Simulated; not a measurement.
# What r²SCAN and CCSD(T) cost for C2H4Na

C2H4Na (SMILES C[CH][Na]) has 7 atoms, and is taken here as neutral and with spin multiplicity 2. A run at the CCSD(T)/def2-TZVP level (118 basis functions) finished in 2.7 min, on 1 thread of an AMD EPYC (Zen 3). Every run below took under five minutes.

Neighbour distances: Na–C 2.28 Å, C–C 1.51 Å, C–H 1.11 to 1.12 Å. Single points, run with an electronic-structure code. Settings: unrestricted. Hardware for each run: 1 thread of an AMD EPYC (Zen 3).

| Method | Basis | Energy (hartree) | Correlation energy (hartree) | Dipole (D) | Wall time | Notes |
| --- | --- | --- | --- | --- | --- | --- |
| PBE0 | def2-TZVPD (145 functions) | −240.63571 | – | 6.15 | 17 s | also forces |
| CCSD(T) | def2-TZVP (118 functions) | −240.39538 | −0.54438 | – | 2.7 min | 3 frozen orbitals |

No ratio is drawn from the two times, since the runs differ in settings.

Another geometry was used too. Neighbour distances: Na–C 2.31 Å, C–C 1.50 Å, C–H 1.09 to 1.11 Å. Single point, run with an electronic-structure code. Settings: def2-SVP (63 functions); unrestricted; no search from other starts. r²SCAN-D4 took 6.3 s on 1 thread of an AMD EPYC (Zen 3). Result: energy −240.60782 hartree.

The CCSD(T)/def2-TZVP run was launched with `dft run input.yaml --threads 1 --pin off --max-ram 2610MiB --events-out events.jsonl --progress --plain --runs-dir runs`.

Times are wall-clock times, each measured once on a host shared with other jobs, which makes it rough. The program was a development build of December 2026, and later builds may differ in speed. Unless noted, its times include a search for a lower state from other starts. Results belong to these settings; their convergence is not shown here.
